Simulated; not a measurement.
# C4H5FO3: results and run times by method

C4H5FO3 (SMILES C=C(F)OC(=O)OC) has 13 atoms, and is taken here as neutral and with spin multiplicity 1. A run at the r²SCAN-D4/def2-SVP level (137 basis functions) needed 1.7 s, on 4 threads of an Arm Neoverse V1. Every run below took under ten seconds.

Neighbour distances: C–F 1.34 Å, C–O 1.19 to 1.42 Å, C–C 1.32 Å, C–H 1.07 to 1.09 Å. Single points, run with an electronic-structure code. Each run used 4 threads of an Arm Neoverse V1.

| Method | Basis | Energy (hartree) | Wall time | Notes |
| --- | --- | --- | --- | --- |
| r²SCAN-D4 | def2-SVP (137 functions) | −480.32593 | 1.7 s | no search from other starts |
| HF | STO-3G (45 functions) | −472.05419 | 0.18 s |  |

No ratio is drawn from the two times, since the runs differ in settings.

The r²SCAN-D4/def2-SVP run was launched with `dft run input.yaml --threads 4 --pin off --max-ram 7830MiB --events-out events.jsonl --progress --plain --runs-dir runs`.

Times are wall-clock times, each measured once on a shared host, where other jobs can slow it. The program was a development build of December 2026, and later builds may differ in speed. Unless noted, its times include a search for a lower state from other starts. The results hold for the settings shown, and need not be converged.
